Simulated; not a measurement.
# Timings for C2H5B2: r²SCAN, CCSD(T) and more

C2H5B2 (SMILES [BH2-]=CB=C) has 9 atoms, and is taken here with a charge of −1 and with spin multiplicity 1. A run at the CCSD(T)/def2-SVPD level (120 basis functions) finished in 16 s, on 2 threads of an Arm Neoverse N1. Every run below took under a minute.

Neighbour distances: B–C 1.42 to 1.49 Å, C–H 1.10 Å, B–H 1.22 to 1.23 Å. Single points, run with an electronic-structure code. Hardware for each run: 2 threads of an Arm Neoverse N1.

| Method | Basis | Energy (hartree) | Correlation energy (hartree) | HOMO–LUMO gap (eV) | Wall time | Notes |
| --- | --- | --- | --- | --- | --- | --- |
| PBE0 | def2-TZVPD (193 functions) | −128.77593 | – | 4.55 | 6.3 s | also forces |
| MP2 | def2-TZVPPD (233 functions) | −128.57012 | −0.54539 | – | 6.6 s | 4 frozen orbitals |
| CCSD(T) | def2-SVPD (120 functions) | −128.41990 | −0.53303 | – | 16 s | 4 frozen orbitals |

No ratio to PBE0/def2-TZVPD is drawn for MP2/def2-TZVPPD or CCSD(T)/def2-SVPD, since the runs differ in settings.

Another geometry was used too. Neighbour distances: B–C 1.41 to 1.48 Å, C–H 1.09 to 1.10 Å, B–H 1.20 to 1.21 Å. Single point, run with an electronic-structure code. Settings: def2-SVPD (120 functions); no search from other starts. r²SCAN-D4 took 3.0 s on 2 threads of an Arm Neoverse N1. Result: energy −128.72687 hartree, HOMO–LUMO gap 3.63 eV.

The CCSD(T)/def2-SVPD run was launched with `dft run input.yaml --threads 2 --pin off --max-ram 4350MiB --events-out events.jsonl --progress --plain --runs-dir runs`.

Times are wall-clock times, each measured once on a host shared with other jobs, which makes it rough. The program was a development build of December 2026, and later builds may differ in speed. Unless noted, its times include a search for a lower state from other starts. Results belong to these settings; their convergence is not shown here.
